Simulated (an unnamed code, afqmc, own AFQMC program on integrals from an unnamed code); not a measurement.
# How long does CCSD(T) take for CH6NNbO2?

CH6NNbO2 has 11 atoms, and is taken here as neutral and with spin multiplicity 3, which need not be its ground state. A run at the CCSD(T)/def2-TZVPP level (264 basis functions) finished in 20 s in the unnamed code, on one NVIDIA H100 GPU and 1 thread of an AMD EPYC 7R13 (Zen 3).

Neighbour distances include: Nb–O 1.89 Å, Nb–N 1.98 Å, C–O 1.38 Å, O–H 0.96 Å. Single points, run with the unnamed code. Settings: unrestricted; core potential. Each run used one NVIDIA H100 GPU and 1 thread of an AMD EPYC 7R13 (Zen 3).

| Method | Basis | Energy (hartree) | Correlation energy (hartree) | Wall time | Notes |
| --- | --- | --- | --- | --- | --- |
| PBE | def2-TZVP (200 functions) | −303.82671 | – | 3.6 s |  |
| r²SCAN | def2-TZVP (200 functions) | −303.98829 | – | 4.2 s |  |
| B3LYP | def2-TZVP (200 functions) | −304.11210 | – | 4.5 s |  |
| PBE0 | def2-TZVP (200 functions) | −303.79650 | – | 5.5 s |  |
| ωB97M-V | def2-TZVP (200 functions) | −303.89709 | – | 6.5 s |  |
| B2PLYP | def2-TZVP (200 functions) | −303.72843 | – | 3.6 s | 8 frozen orbitals |
| MP2 | def2-QZVPP (489 functions) | −303.22973 | −1.08176 | 8.0 s | 8 frozen orbitals |
| CCSD(T) | def2-TZVPP (264 functions) | −303.20522 | −1.07224 | 20 s | 8 frozen orbitals |

No ratio to PBE/def2-TZVP is drawn for the higher levels, because of different settings or searches for a lower state.

The geometry is the same as above. Single point, run with afqmc (an in-house AFQMC program). Settings: def2-SVP (117 functions); unrestricted; 32 correlated electrons; integrals made beforehand. AFQMC/CISD (phaseless, with the CISD trial state; statistical error 0.60 millihartree) result: energy −302.68155 hartree.

The CCSD(T)/def2-TZVPP run was launched with `dft run in.yaml --threads 1 --pin off --events-out ev --progress --plain --max-ram 16896MiB --backend cuda --devices 0, --max-vram 18GiB`.

Each time is the wall time of a single run on a host shared with other jobs, which makes it rough. Other jobs may have used the GPU too. The times of the unnamed code are those of a development build of December 2026. Unless noted, its times include a search for a lower state from other starts. The results hold for the settings shown, and need not be converged.
